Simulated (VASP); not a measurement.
# Si8TeO15 at 2 levels of theory: results, times and hardware

The system is a supercell of composition Si8TeO15. A run at the r²SCAN level (24 atoms, 3×3×3 k mesh) took 67 min in VASP, with 1 MPI rank on an Intel Xeon Platinum 8259CL (Cascade Lake).

Cell: 24 atoms, edges of 8.544, 8.544 and 7.061 Å, angles of 65.6°, 65.6° and 48.8°, 14.40 Å³ per atom. Single points with forces and stress, run with VASP 6.6.1. Settings: a 3×3×3 k mesh; no spin polarisation.

| Method | Basis | Gap (eV) | Pressure (GPa) | Largest force (eV/Å) | Wall time | Hardware | Notes |
| --- | --- | --- | --- | --- | --- | --- | --- |
| PBE | PAW (O, Si, Te), 520 eV | 3.47 | 5.2 | 0.075 | 8.1 min | 1 MPI rank, Intel Xeon 6975P-C (Granite Rapids) | also fields on a grid |
| r²SCAN | PAW (O, Si, Te), 580 eV | 3.98 | 0.5 | 0.454 | 67 min | 1 MPI rank, Intel Xeon Platinum 8259CL (Cascade Lake) | also field gradients |

No ratio is drawn from the two times, since the runs differ in hardware and settings. The time of r²SCAN includes a first step with PBE, which took 12 min.

Each step of the r²SCAN run was launched with `mpirun -np 1 vasp_std > vasp.out`.

Times are wall-clock times, each measured once on a host shared with other jobs, which makes it rough. Gaps lie between the cell's highest filled and lowest empty level on the k mesh. Results belong to these settings; their convergence is not shown here.
